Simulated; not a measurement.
The cost of calculations on MgAl2S4

The system is a crystal of composition MgAl2S4. A relaxation of cell and atoms at the r²SCAN+rVV10 level (7 atoms, 4×6×4 k mesh) finished in 15 s, on 4 threads of an AMD EPYC 9R45 (Zen 5). Every run below took under a minute.

Starting cell: 7 atoms, space group P2/m, edges of 5.953, 3.496 and 6.250 Å, angles of 90°, 106.9° and 90°, 17.78 Å³ per atom. Relaxation of cell and atoms, computed with an electronic-structure code. Settings: plane waves to 500 eV with PAW; a 4×6×4 k mesh; no spin polarisation. r²SCAN+rVV10 took 15 s on 4 threads of an AMD EPYC 9R45 (Zen 5). Result: relaxed volume 17.81 Å³/atom, gap 1.53 eV.

Starting cell: 7 atoms, space group P2/m, edges of 6.483, 3.791 and 6.629 Å, angles of 90°, 108° and 90°, 22.13 Å³ per atom. Relaxation of cell and atoms, computed with an electronic-structure code. Settings: plane waves to 420 eV with PAW; a 4×6×4 k mesh; no spin polarisation. PBEsol took 4.7 s on 4 threads of an AMD EPYC 9R45 (Zen 5). Result: relaxed volume 17.78 Å³/atom, gap 0.97 eV.

The r²SCAN+rVV10 run was launched with:
    dft run input.yaml --threads 4 --pin off --max-ram 4608MiB --backend cpu --events-out ev --progress --plain --runs-dir out

Each time is the wall time of a single run on a host shared with other jobs, which makes it rough. The program was a development build of December 2026, and later builds may differ in speed. Gaps are read on the k mesh, which can miss the band edges. The results hold for the settings shown, and need not be converged.
